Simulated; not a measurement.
# C6Re at 8 levels of theory: results, times and hardware

C6Re has 7 atoms, and is taken here with a charge of −1 and with spin multiplicity 1. A run at the CCSD(T)/def2-SVPD level (155 basis functions) needed 2.0 min, on 4 threads of an Arm Neoverse N1, building on an earlier run. Every run below took under five minutes.

Neighbour distances: Re–C 1.79 to 2.62 Å, C–C 1.29 to 1.41 Å. Single points, run with an electronic-structure code. Settings: no search from other starts; core potential; started from an earlier run. Each run used 4 threads of an Arm Neoverse N1.

| Method | Basis | Energy (hartree) | Correlation energy (hartree) | HOMO–LUMO gap (eV) | Wall time | Notes |
| --- | --- | --- | --- | --- | --- | --- |
| LDA | def2-TZVPD (265 functions) | −304.60132 | – | 0.77 | 3.2 s |  |
| PBE-D4 | def2-TZVPD (265 functions) | −306.56462 | – | 0.81 | 7.0 s | also forces |
| r²SCAN-D4 | def2-TZVPD (265 functions) | −306.68106 | – | 1.06 | 12 s |  |
| HF | def2-TZVPD (265 functions) | −304.44592 | – | 7.12 | 16 s |  |
| PBE0-D4 | def2-TZVPD (265 functions) | −306.47126 | – | 2.65 | 11 s |  |
| r²SCAN0-D4 | def2-TZVPD (265 functions) | −306.55447 | – | 2.84 | 16 s |  |
| MP2 | def2-TZVPD (265 functions) | −305.87824 | −1.43231 | – | 39 s | 6 frozen orbitals |
| CCSD(T) | def2-SVPD (155 functions) | −305.44892 | −1.26948 | – | 2.0 min | 6 frozen orbitals |

No ratio to PBE-D4/def2-TZVPD is drawn for the higher levels, since the runs differ in settings. The T1 diagnostic reaches 0.052, so coupled cluster is less dependable here than usual.

The CCSD(T)/def2-SVPD run was launched with `dft run in.yaml --threads 4 --pin off --events-out ev --progress --plain --max-ram 4787MiB`.

Times are wall-clock times, each measured once on a host shared with other jobs, which makes it rough. The times of the program are those of a development build of December 2026. Results belong to these settings; their convergence is not shown here.
